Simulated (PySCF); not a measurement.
C4H6Cl: results and run times by method

C4H6Cl (SMILES C[CH+]C=CCl) has 11 atoms, and is taken here with a charge of +1 and with spin multiplicity 1. An NMR calculation at the PBE0/pcSseg-1 level (122 basis functions) needed 6.4 s in PySCF, on 1 thread of an Arm Neoverse V2. Every run below took under a minute.

Neighbour distances: C–Cl 1.65 Å, C–C 1.39 to 1.45 Å, C–H 1.09 to 1.11 Å. NMR calculation, computed with PySCF 2.14.0 (with in-house routines). Settings: pcSseg-1 (122 functions); density fitting. PBE0 took 6.4 s on 1 thread of an Arm Neoverse V2. Result: mean C shielding 20.8 ppm, mean H shielding 24.93 ppm, HOMO–LUMO gap 4.94 eV.

Another geometry was used too. Neighbour distances: C–Cl 1.65 Å, C–C 1.38 to 1.45 Å, C–H 1.08 to 1.09 Å. Single point, run with PySCF 2.14.0. Settings: cc-pVDZ (104 functions). B3LYP took 19 s on 1 thread of an Arm Neoverse V1. Result: energy −615.93575 hartree, HOMO–LUMO gap 4.33 eV.

The B3LYP/cc-pVDZ run was launched with:
    OMP_NUM_THREADS=1 python calc.py

Times are wall-clock times, each measured once on a shared host, where other jobs can slow it. The results hold for the settings shown, and need not be converged.
